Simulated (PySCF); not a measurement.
Timings for C2H5FO: CAM-B3LYP and PBE0

C2H5FO (SMILES C1CO1.F) has 9 atoms, and is taken here as neutral and with spin multiplicity 1. An NMR calculation at the PBE0/pcSseg-2 level (214 basis functions) needed 26 s in PySCF, on 1 thread of an Arm Neoverse V1. Every run below took under a minute.

Neighbour distances: C–O 1.42 to 1.43 Å, C–C 1.46 Å, F–H 0.95 Å, C–H 1.09 Å. No bond of normal length joins HF and C2H4O, which come within 1.62 Å. TDDFT calculation with polarisability, computed with PySCF 2.14.0 (with in-house routines). Settings: def2-SVPD (126 functions); density fitting. CAM-B3LYP (6 singlets and 2 triplets) took 14 s on 1 thread of an Arm Neoverse V1. Result: lowest singlet excitation 8.57 eV, HOMO–LUMO gap 11.85 eV.

The geometry is the same as above. NMR calculation with field gradients, run with PySCF 2.14.0 (with in-house routines). Settings: pcSseg-2 (214 functions); density fitting. PBE0 took 26 s on 1 thread of an Arm Neoverse V1. Result: mean C shielding 140.9 ppm, mean H shielding 27.61 ppm, HOMO–LUMO gap 9.65 eV.

Each time is the wall time of a single run on a host shared with other jobs, which makes it rough. The results hold for the settings shown, and need not be converged.
